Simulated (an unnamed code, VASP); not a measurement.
# In16CO24: results and run times by method

The system is a supercell of composition In16CO24. A run at the HSE06 level (41 atoms, 1×1×1 shifted k mesh) took 70 s in the unnamed code, on 8 threads of an Arm Neoverse V2, building on an earlier run.

Cell: 41 atoms, edges of 8.910 Å, angles of 109.5°, 13.28 Å³ per atom. Single points with forces, computed with the unnamed code. Settings: a 1×1×1 shifted k mesh; no spin polarisation. Each one ran with 8 threads of an Arm Neoverse V2.

| Method | Basis | Gap (eV) | Largest force (eV/Å) | Wall time | Notes |
| --- | --- | --- | --- | --- | --- |
| LDA | PAW (an earlier set), 420 eV | 0.77 | 0.771 | 4.3 s |  |
| PBE | PAW (an earlier set), 550 eV | 0.83 | 0.029 | 8.1 s |  |
| r²SCAN | PAW (an earlier set), 500 eV | 1.07 | 0.213 | 8.3 s |  |
| HSE06 | PAW (an earlier set), 420 eV | 2.04 | 0.545 | 70 s | started from an earlier run; also populations and analysis of states |

No ratio to PBE is drawn for r²SCAN or HSE06, since the runs differ in settings. From LDA to HSE06 the gap goes from 0.77 to 2.04 eV.

Cell: 41 atoms, edges of 8.910 Å, angles of 109.5°, 13.28 Å³ per atom. Its atoms' positions may differ from those above. Single points with forces and stress, run with VASP 6.6.1. Settings: plane waves to 520 eV with PAW (C, In_d, O); a 1×1×1 k mesh; no spin polarisation.

| Method | Gap (eV) | Pressure (GPa) | Largest force (eV/Å) | Hardware | Notes |
| --- | --- | --- | --- | --- | --- |
| PBE | 2.27 | 7.4 | 0.319 | 1 MPI rank, Intel Xeon Platinum 8488C (Sapphire Rapids) |  |
| PBE0 | 4.01 | 0.3 | 0.454 | 1 × NVIDIA H100 + 1 MPI rank, AMD EPYC 7R13 (Zen 3) | PRECFOCK = Fast |

From PBE to PBE0 the gap goes from 2.27 to 4.01 eV.

The HSE06 run was launched with `dft run input.yaml --threads 8 --pin off --max-ram 18841MiB --backend cpu --events-out ev --progress --plain --runs-dir out`.

Each time is the wall time of a single run on a host shared with other jobs, which makes it rough. The unnamed code was a development build of December 2026, and later builds may differ in speed. Gaps lie between the cell's highest filled and lowest empty level on the k mesh. The 1×1×1 mesh is coarse, and a denser one would cost more. Results belong to these settings; their convergence is not shown here.
